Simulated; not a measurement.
# Timings for CHSeSi: PBE, CCSD(T) and more

CHSeSi has 4 atoms, and is taken here as neutral and with spin multiplicity 2. A run at the CCSD(T)/def2-TZVPP level (135 basis functions) needed 32 s, on 2 threads of an Intel Xeon 6975P-C (Granite Rapids). Every run below took under a minute.

Neighbour distances: Si–Se 2.37 Å, C–Se 1.88 Å, Si–C 1.75 Å, C–H 1.08 Å. Single points, run with an electronic-structure code. Settings: def2-TZVPP (135 functions); unrestricted. Each one ran with 2 threads of an Intel Xeon 6975P-C (Granite Rapids).
- PBE-D4: 1.7 s; energy −2729.16634 hartree
- r²SCAN-D4: 3.5 s; energy −2729.65421 hartree
- B3LYP-D4: 2.3 s; energy −2729.77475 hartree
- PBE0-D4: 2.6 s; energy −2729.26526 hartree
- ωB97M-V: 7.5 s; energy −2729.54828 hartree
- CCSD(T) (15 frozen orbitals): 32 s; energy −2727.74418 hartree, correlation energy −0.55629 hartree

No ratio to PBE-D4 is drawn for the higher levels, because of different settings or searches for a lower state.

The CCSD(T) run was launched with `dft run in.yaml --threads 2 --pin off --events-out ev --progress --plain --max-ram 4352MiB`.

Times are wall-clock times, each measured once on a shared host, where other jobs can slow it. The program was a development build of December 2026, and later builds may differ in speed. Unless noted, its times include a search for a lower state from other starts. Results belong to these settings; their convergence is not shown here.
